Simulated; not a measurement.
# How long does CCSD(T) take for CH5GeO?

CH5GeO has 8 atoms, and is taken here with a charge of +1 and with spin multiplicity 1. A run at the CCSD(T)/def2-TZVPP level (180 basis functions) took 88 s, on 2 threads of an Arm Neoverse V1. Every run below took under five minutes.

Neighbour distances: Ge–O 1.69 Å, C–O 1.44 Å, Ge–H 1.52 Å, C–H 1.09 Å. Single points, run with an electronic-structure code. Settings: def2-TZVPP (180 functions). Each one ran with 2 threads of an Arm Neoverse V1.

| Method | Energy (hartree) | Correlation energy (hartree) | HOMO–LUMO gap (eV) | Wall time | Notes |
| --- | --- | --- | --- | --- | --- |
| PBE-D4 | −2192.62991 | – | – | 2.4 s |  |
| r²SCAN-D4 | −2193.00609 | – | – | 4.6 s |  |
| B3LYP-D4 | −2193.13774 | – | – | 3.6 s |  |
| PBE0-D4 | −2192.68722 | – | 6.09 | 3.4 s |  |
| ωB97M-V | −2192.90993 | – | – | 11 s |  |
| CCSD(T) | −2191.46627 | −0.69029 | – | 88 s | 11 frozen orbitals |

At the same numerical settings on the same kind of machine, r²SCAN-D4 took about 1.9 times as long as PBE-D4, ωB97M-V about 4.7 times and CCSD(T) about 37 times.

The CCSD(T) run was launched with `dft run in.yaml --threads 2 --pin off --events-out ev --progress --plain --max-ram 4352MiB`.

Times are wall-clock times, each measured once on a host shared with other jobs, which makes it rough. The times of the program are those of a development build of December 2026. Unless noted, its times include a search for a lower state from other starts. The results hold for the settings shown, and need not be converged.
